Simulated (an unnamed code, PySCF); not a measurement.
# How long does CCSD(T) take for C4H7N?

C4H7N (SMILES NC1C=CC1) has 12 atoms, and is taken here as neutral and with spin multiplicity 1. A run at the CCSD(T)/def2-TZVPP level (253 basis functions) took 2.2 min in the unnamed code, on 4 threads of an Arm Neoverse V2.

Neighbour distances: C–N 1.44 Å, C–C 1.33 to 1.58 Å, N–H 1.01 Å, C–H 1.08 to 1.10 Å. Single points, run with the unnamed code. Each one ran with 4 threads of an Arm Neoverse V2.

| Method | Basis | Energy (hartree) | Correlation energy (hartree) | HOMO–LUMO gap (eV) | Dipole (D) | Wall time | Notes |
| --- | --- | --- | --- | --- | --- | --- | --- |
| BLYP-D4 | def2-TZVPP (253 functions) | −211.32461 | – | 4.52 | – | 2.0 s |  |
| revPBE-D4 | def2-TZVPP (253 functions) | −211.37398 | – | 4.56 | – | 1.9 s |  |
| B97M-V | def2-TZVPP (253 functions) | −211.40150 | – | 5.23 | – | 7.5 s |  |
| r²SCAN-D4 | def2-TZVPP (253 functions) | −211.27717 | – | 5.07 | 1.20 | 4.3 s | also forces |
| CAM-B3LYP-D4 | def2-TZVPP (253 functions) | −211.29570 | – | 9.46 | – | 2.5 s |  |
| HSE06-D4 | def2-TZVPP (253 functions) | −211.14586 | – | 6.17 | – | 2.5 s |  |
| PBE0-D4 | def2-TZVPP (253 functions) | −211.15867 | – | 6.96 | – | 2.3 s |  |
| PBE-QIDH | def2-TZVPP (253 functions) | −211.11878 | – | – | – | 4.5 s | 5 frozen orbitals |
| MP2 | def2-QZVPP (495 functions) | −210.94251 | −0.92377 | – | – | 23 s | 5 frozen orbitals |
| RPA@PBE | def2-TZVPP (253 functions) | −211.37082 | −1.40807 | – | – | 5.5 s | 5 frozen orbitals |
| CCSD(T) | def2-TZVPP (253 functions) | −210.95243 | −0.94343 | – | – | 2.2 min | 5 frozen orbitals |

On like hardware and at like settings, PBE-QIDH/def2-TZVPP took about 2.2 times as long as BLYP-D4/def2-TZVPP, RPA@PBE/def2-TZVPP about 2.7 times and CCSD(T)/def2-TZVPP about 64 times. No ratio to BLYP-D4/def2-TZVPP is drawn for r²SCAN-D4/def2-TZVPP or MP2/def2-QZVPP, since the runs differ in settings.

Another geometry was used too. Neighbour distances: C–N 1.44 Å, C–C 1.33 to 1.57 Å, N–H 1.01 Å, C–H 1.07 to 1.09 Å. NMR calculations with field gradients, run with PySCF 2.14.0 (with in-house routines). Settings: density fitting. Hardware for each run: 1 thread of an AMD EPYC 7B13 (Zen 3).

| Method | Basis | Mean C shielding (ppm) | Mean H shielding (ppm) | HOMO–LUMO gap (eV) | Notes |
| --- | --- | --- | --- | --- | --- |
| OLYP | pcJ-1 (205 functions) | 84.0 | 28.51 | 4.53 | also a triplet excitation |
| PBE0 | pcSseg-1 (120 functions) | 86.5 | 28.41 | 6.96 |  |

The CCSD(T)/def2-TZVPP run was launched with `dft run in.yaml --threads 4 --pin off --events-out ev --progress --plain --max-ram 10444MiB`.

Times are wall-clock times, each measured once on a host shared with other jobs, which makes it rough. The unnamed code was a development build of December 2026, and later builds may differ in speed. Unless noted, its times include a search for a lower state from other starts. The results hold for the settings shown, and need not be converged.
